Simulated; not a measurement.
In3Ga5N8 at 2 levels of theory: results, times and hardware

The system is a periodic cell of composition In3Ga5N8. A run at the HSE06 level (128 atoms, 1×1×1 k mesh) needed 69 s, on one NVIDIA GB200 GPU and 8 threads of an Arm Neoverse V2.

Cell: 128 atoms, space group P1, edges of 13.237 Å, angles of 60°, 12.81 Å³ per atom. Single point with forces, populations and analysis of states, run with an electronic-structure code. Settings: plane waves to 420 eV with PAW; a 1×1×1 k mesh; no spin polarisation. HSE06 took 69 s on one NVIDIA GB200 GPU and 8 threads of an Arm Neoverse V2. Result: gap 1.76 eV, largest force 0.137 eV/Å.

Starting cell: 128 atoms, space group P1, edges of 13.248 Å, angles of 60°, 12.84 Å³ per atom. Relaxation of the atoms and part of the cell, computed with an electronic-structure code. Further output: populations. Settings: plane waves to 420 eV with PAW; a 1×1×1 shifted k mesh; no spin polarisation. PBEsol took 8.4 s on one NVIDIA GB200 GPU and 8 threads of an Arm Neoverse V2. Result: relaxed volume 12.81 Å³/atom, gap 1.92 eV.

The HSE06 run was launched with:
    dft run in.yaml --threads 8 --pin off --max-ram 118750MiB --runs-dir r --events-out ev --progress --plain --backend cuda --devices 0, --max-vram 170GiB

Each time is the wall time of a single run on a shared host, where other jobs can slow it. Other jobs may have used the GPU too. The times of the program are those of a development build of December 2026. Gaps are read on the k mesh, which can miss the band edges. The results hold for the settings shown, and need not be converged.
